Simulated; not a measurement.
# InBSiH4ClF at 3 levels of theory: results, times and hardware

InBSiH4ClF (SMILES F[B]([InH2])[SiH2]Cl) has 9 atoms, and is taken here as neutral and with spin multiplicity 3, which need not be its ground state. A run at the RPA@HF/def2-mTZVPP level (153 basis functions) finished in 6.5 s, on 4 threads of an Arm Neoverse V1. Every run below took under a minute.

Neighbour distances include: In–B 2.29 Å, Si–Cl 2.10 Å, B–Si 2.05 Å, B–F 1.32 Å. Single points, computed with an electronic-structure code. Settings: unrestricted. Hardware for each run: 4 threads of an Arm Neoverse V1.

| Method | Basis | Energy (hartree) | Wall time | Notes |
| --- | --- | --- | --- | --- |
| BHLYP-D4 | x2c-TZVPPall (262 functions) | −6759.95418 | 16 s |  |
| B2PLYP | def2-SVPD (158 functions) | −1065.90522 | 7.5 s | 16 frozen orbitals; core potential |

No cost ratio is given, since the runs differ in settings.

Another geometry was used too. Neighbour distances include: In–Cl 2.68 Å, In–B 2.47 Å, Si–Cl 1.55 Å, B–Si 2.01 Å. No bond of normal length joins InBSiH3ClF and H, which come within 1.88 Å. The geometry need not be a minimum. Single point, run with an electronic-structure code. Settings: def2-mTZVPP (153 functions); unrestricted; core potential. RPA@HF (16 frozen orbitals) took 6.5 s on 4 threads of an Arm Neoverse V1. Result: energy −1064.59786 hartree, correlation energy −0.77586 hartree.

The RPA@HF/def2-mTZVPP run was launched with `dft run in.yaml --threads 4 --pin off --events-out ev --progress --plain --max-ram 10444MiB`.

Each time is the wall time of a single run on a shared host, where other jobs can slow it. The program was a development build of December 2026, and later builds may differ in speed. Unless noted, its times include a search for a lower state from other starts. Results belong to these settings; their convergence is not shown here.
